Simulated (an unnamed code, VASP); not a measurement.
What PBEsol and HSE06 cost for IrO2

The system is a crystal of composition IrO2. A run at the HSE06 level (6 atoms, 4×4×6 k mesh) needed 7.1 s in the unnamed code, on 8 threads of an Intel Xeon 6975P-C (Granite Rapids).

Cell: 6 atoms, space group P4_2/mnm, edges of 4.472, 4.472 and 3.154 Å, angles of 90°, 10.51 Å³ per atom. Single points with forces and stress, computed with the unnamed code. Settings: no spin polarisation.

Method  Basis                         k mesh    Gap (eV)  Pressure (GPa)  Largest force (eV/Å)  Wall time  Hardware
PBEsol  PAW (an earlier set), 420 eV  12×12×18  none      0.0             0.003                 4.5 s      4 threads, Intel Xeon Platinum 8559C (Emerald Rapids)
r²SCAN  PAW (an earlier set), 500 eV  8×8×12    none      2.9             0.045                 4.2 s      4 threads, Intel Xeon Platinum 8559C (Emerald Rapids)
HF      PAW, 420 eV                   6×6×8     none      −3.7            0.744                 4.7 min    2 threads, Arm Neoverse V2
HSE06   PAW (an earlier set), 420 eV  4×4×6     none      −2.2            0.016                 7.1 s      8 threads, Intel Xeon 6975P-C (Granite Rapids)

No ratio to PBEsol is drawn for r²SCAN or HSE06, since the runs differ in hardware or settings.

Starting cell: 6 atoms, space group P4_2/mnm, edges of 4.529, 4.529 and 3.180 Å, angles of 90°, 10.87 Å³ per atom. Relaxations of cell and atoms, computed with VASP 6.6.1. Settings: no spin polarisation.

Method  Basis                k mesh  Relaxed volume (Å³/atom)  Gap (eV)  Hardware
PBEsol  PAW (Ir, O), 600 eV  8×8×12  10.60                     none      1 MPI rank, virtual AMD Turin
r²SCAN  PAW (Ir, O), 660 eV  6×6×8   10.75                     none      1 MPI rank, Intel Xeon Platinum 8259CL (Cascade Lake)

The HSE06 run was launched with:
    dft run input.yaml --threads 8 --pin off --max-ram 22528MiB --backend cpu --events-out ev --progress --plain --runs-dir out

Each time is the wall time of a single run on a shared host, where other jobs can slow it. The times of the unnamed code are those of a development build of December 2026. The results hold for the settings shown, and need not be converged.
